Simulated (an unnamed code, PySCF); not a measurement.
# The cost of calculations on C5H12N2

C5H12N2 (SMILES CC1(N)CCNC1) has 19 atoms, and is taken here as neutral and with spin multiplicity 1. A run at the CCSD(T)/def2-SVP level (158 basis functions) took 53 s in the unnamed code, on 4 threads of an Arm Neoverse V1.

Neighbour distances: C–N 1.45 to 1.46 Å, C–C 1.53 to 1.58 Å, N–H 1.02 Å, C–H 1.10 to 1.12 Å. Single points, computed with the unnamed code. Hardware for each run: 4 threads of an Arm Neoverse V1.

| Method | Basis | Energy (hartree) | Correlation energy (hartree) | Wall time | Notes |
| --- | --- | --- | --- | --- | --- |
| MP2 | def2-TZVPP (385 functions) | −306.61199 | −1.28864 | 14 s | 7 frozen orbitals |
| CCSD(T) | def2-SVP (158 functions) | −306.14491 | −1.16008 | 53 s | 7 frozen orbitals |

No cost ratio is given, since the runs differ in settings.

Another geometry was used too. Neighbour distances: C–N 1.45 Å, C–C 1.53 to 1.56 Å, N–H 1.01 to 1.02 Å, C–H 1.09 Å. NMR calculation, run with PySCF 2.14.0 (with in-house routines). Settings: pcSseg-1 (179 functions); density fitting; B3LYP. Result: mean C shielding 127.1 ppm, mean H shielding 30.10 ppm, HOMO–LUMO gap 6.93 eV.

Another geometry was used too. Neighbour distances: C–N 1.45 to 1.46 Å, C–C 1.54 to 1.55 Å, N–H 1.01 to 1.02 Å, C–H 1.09 Å. Single point, computed with the unnamed code. Settings: def2-SVP (158 functions); no search from other starts. r²SCAN-D4 took 2.2 s on 4 threads of an Arm Neoverse V1. Result: energy −306.83651 hartree.

The CCSD(T)/def2-SVP run was launched with `dft run input.yaml --threads 4 --pin off --max-ram 7830MiB --events-out events.jsonl --progress --plain --runs-dir runs`.

Times are wall-clock times, each measured once on a shared host, where other jobs can slow it. The unnamed code was a development build of December 2026, and later builds may differ in speed. Unless noted, its times include a search for a lower state from other starts. Results belong to these settings; their convergence is not shown here.
